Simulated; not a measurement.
C2H6: results and run times by method

C2H6 has 8 atoms, and is taken here with a charge of −1 and with spin multiplicity 2. A run at the MP2/def2-TZVPP level (146 basis functions) took 5.7 s, on 1 thread of an Arm Neoverse V1. Every run below took under a minute.

Neighbour distances: C–C 1.53 Å, C–H 1.12 Å. Single points, run with an electronic-structure code. Settings: def2-TZVPP (146 functions); unrestricted. Each run used 1 thread of an Arm Neoverse V1.

Method   Energy (hartree)  Correlation energy (hartree)  Wall time  Notes
PBE      −79.63520         –                             7.5 s
HF       −79.12077         –                             2.0 s
B3LYP    −79.76595         –                             4.5 s
ωB97M-V  −79.67772         –                             17 s
MP2      −79.51538         −0.39461                      5.7 s      2 frozen orbitals

No ratio to PBE is drawn for B3LYP, ωB97M-V or MP2, because of searches for a lower state.

The MP2 run was launched with:
    dft run input.yaml --threads 1 --pin off --max-ram 3480MiB --events-out events.jsonl --progress --plain --runs-dir runs

Each time is the wall time of a single run on a host shared with other jobs, which makes it rough. The times of the program are those of a development build of December 2026. Unless noted, its times include a search for a lower state from other starts. Results belong to these settings; their convergence is not shown here.
